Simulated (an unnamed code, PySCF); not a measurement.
# C7H7NS: results and run times by method

C7H7NS (SMILES Cc1cc2sccc2[nH]1) has 16 atoms, and is taken here as neutral and with spin multiplicity 1. A run at the CCSD(T)/def2-SVP level (165 basis functions) took 75 s in the unnamed code, on 4 threads of an Arm Neoverse V1.

Neighbour distances include: C–S 1.73 to 1.74 Å, C–N 1.38 Å, C–C 1.38 to 1.49 Å, N–H 1.01 Å. Single points, run with the unnamed code. Each one ran with 4 threads of an Arm Neoverse V1.

| Method | Basis | Energy (hartree) | Correlation energy (hartree) | Wall time | Notes |
| --- | --- | --- | --- | --- | --- |
| MP2 | def2-TZVPP (388 functions) | −722.73442 | −1.50084 | 21 s | 13 frozen orbitals |
| CCSD(T) | def2-SVP (165 functions) | −722.06694 | −1.32745 | 75 s | 13 frozen orbitals |

No cost ratio is given, since the runs differ in settings.

Another geometry was used too. Neighbour distances include: C–S 1.73 to 1.74 Å, C–N 1.36 to 1.37 Å, C–C 1.36 to 1.49 Å, N–H 1.01 Å. TDDFT calculation with polarisability and fields on a grid, computed with PySCF 2.14.0 (with in-house routines). Settings: def2-SVPD (243 functions); density fitting; PBE0 (6 singlets and 2 triplets). Result: lowest singlet excitation 4.95 eV, HOMO–LUMO gap 5.52 eV.

Neighbour distances include: C–S 1.73 to 1.74 Å, C–N 1.36 to 1.37 Å, C–C 1.36 to 1.49 Å, N–H 1.01 Å. Single point, run with the unnamed code. Settings: def2-SVP (165 functions); no search from other starts. r²SCAN-D4 took 2.8 s on 4 threads of an Arm Neoverse V1. Result: energy −723.32226 hartree.

The CCSD(T)/def2-SVP run was launched with `dft run input.yaml --threads 4 --pin off --max-ram 7830MiB --events-out events.jsonl --progress --plain --runs-dir runs`.

Each time is the wall time of a single run on a shared host, where other jobs can slow it. The unnamed code was a development build of December 2026, and later builds may differ in speed. Unless noted, its times include a search for a lower state from other starts. The results hold for the settings shown, and need not be converged.
